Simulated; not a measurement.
C2H6O3SSi: results and run times by method

C2H6O3SSi (SMILES C=CS[Si](O)(O)O) has 13 atoms, and is taken here as neutral and with spin multiplicity 1. A run at the CCSD(T)/def2-TZVPP level (323 basis functions) needed 6.5 s, on one NVIDIA H100 GPU and 2 threads of an AMD EPYC 7R13 (Zen 3). Every run below took under ten seconds.

Neighbour distances include: Si–S 2.14 Å, C–S 1.76 Å, Si–O 1.62 to 1.63 Å, C–C 1.33 Å. Single points, computed with an electronic-structure code. Hardware for each run: one NVIDIA H100 GPU and 2 threads of an AMD EPYC 7R13 (Zen 3).

Method     Basis                       Energy (hartree)  Correlation energy (hartree)  HOMO–LUMO gap (eV)  Dipole (D)  Wall time  Notes
PBE-D4     def2-TZVPP (323 functions)  −992.85807        –                             4.26                1.35        2.7 s      also forces
r²SCAN-D4  def2-TZVPP (323 functions)  −993.30872        –                             4.69                1.43        3.0 s      also forces
PBE0-D4    def2-TZVPP (323 functions)  −992.92453        –                             6.32                –           2.3 s
ωB97M-V    def2-TZVPP (323 functions)  −993.37485        –                             10.46               1.57        3.8 s      also forces
ωB97X-V    def2-TZVPP (323 functions)  −993.30268        –                             10.74               –           3.5 s
B2PLYP     def2-TZVPP (323 functions)  −993.05256        –                             –                   –           3.2 s      15 frozen orbitals
MP2        def2-QZVPP (605 functions)  −992.09091        −1.43798                      –                   –           4.6 s      15 frozen orbitals
CCSD(T)    def2-TZVPP (323 functions)  −992.04345        −1.42574                      –                   –           6.5 s      15 frozen orbitals

No ratio to PBE-D4/def2-TZVPP is drawn for the higher levels, because of different settings or a GPU on a shared host.

The CCSD(T)/def2-TZVPP run was launched with:
    dft run in.yaml --threads 2 --pin off --events-out ev --progress --plain --max-ram 22528MiB --backend cuda --devices 0, --max-vram 18GiB

Times are wall-clock times, each measured once on a host shared with other jobs, which makes it rough. Other jobs may have used the GPU too. The times of the program are those of a development build of December 2026. Unless noted, its times include a search for a lower state from other starts. Results belong to these settings; their convergence is not shown here.
